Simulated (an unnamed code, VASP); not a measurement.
# WS2 at 2 levels of theory: results, times and hardware

The system is a periodic cell of composition WS2. A run at the r²SCAN level (42 atoms, 2×2×2 k mesh) needed 26 min in VASP, with 4 MPI ranks on an Intel Xeon Platinum 8275CL (Skylake/Cascade Lake).

Cell: 42 atoms, space group P6_3/mmc, edges of 8.324, 8.324 and 12.705 Å, angles of 90°, 90° and 120°, 18.15 Å³ per atom. Single point with forces and stress, run with the unnamed code. Settings: plane waves to 420 eV with PAW; a 2×2×2 k mesh; no spin polarisation; PBEsol. Result: gap 1.45 eV, pressure 0.0 GPa.

Another cell: 42 atoms, space group P6_3/mmc, edges of 8.418, 8.418 and 13.067 Å, angles of 90°, 90° and 120°, 19.09 Å³ per atom. Single point with forces and stress, run with VASP 6.6.1. Settings: plane waves to 520 eV with PAW (S, W_sv); a 2×2×2 k mesh; no spin polarisation. r²SCAN took 26 min with 4 MPI ranks on an Intel Xeon Platinum 8275CL (Skylake/Cascade Lake). Result: gap 1.70 eV, pressure 0.2 GPa, largest force 0.023 eV/Å.

The time of r²SCAN includes a first step with PBE, which took 8.2 min.

Each step of the r²SCAN run was launched with `mpirun -np 4 vasp_std > vasp.out`.

Times are wall-clock times, each measured once on a host shared with other jobs, which makes it rough. Gaps are read on the k mesh, which can miss the band edges. The results hold for the settings shown, and need not be converged.
